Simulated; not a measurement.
# What PBE and PBE0 cost for C4H12NbS4

C4H12NbS4 has 21 atoms, and is taken here with a charge of +1 and with spin multiplicity 3, which need not be its ground state. A run at the PBE0-D4/def2-TZVP level (384 basis functions) finished in 64 s, on 4 threads of an Arm Neoverse V2. Every run below took under five minutes.

Neighbour distances: Nb–S 2.34 Å, C–S 1.85 Å, C–H 1.11 Å. Single points, run with an electronic-structure code. Settings: def2-TZVP (384 functions); unrestricted; no search from other starts; core potential. Hardware for each run: 4 threads of an Arm Neoverse V2.

| Method | Energy (hartree) | Wall time | Notes |
| --- | --- | --- | --- |
| PBE-D4 | −1808.51717 | 19 s | started from an earlier run |
| revPBE-D4 | −1809.15172 | 19 s | started from an earlier run |
| PBE0-D4 | −1808.60870 | 64 s |  |

No ratio to PBE-D4 is drawn for PBE0-D4, since the runs differ in settings.

The PBE0-D4 run was launched with `dft run in.yaml --threads 4 --pin off --events-out ev --progress --plain --max-ram 6963MiB`.

Each time is the wall time of a single run on a shared host, where other jobs can slow it. The times of the program are those of a development build of December 2026. The results hold for the settings shown, and need not be converged.
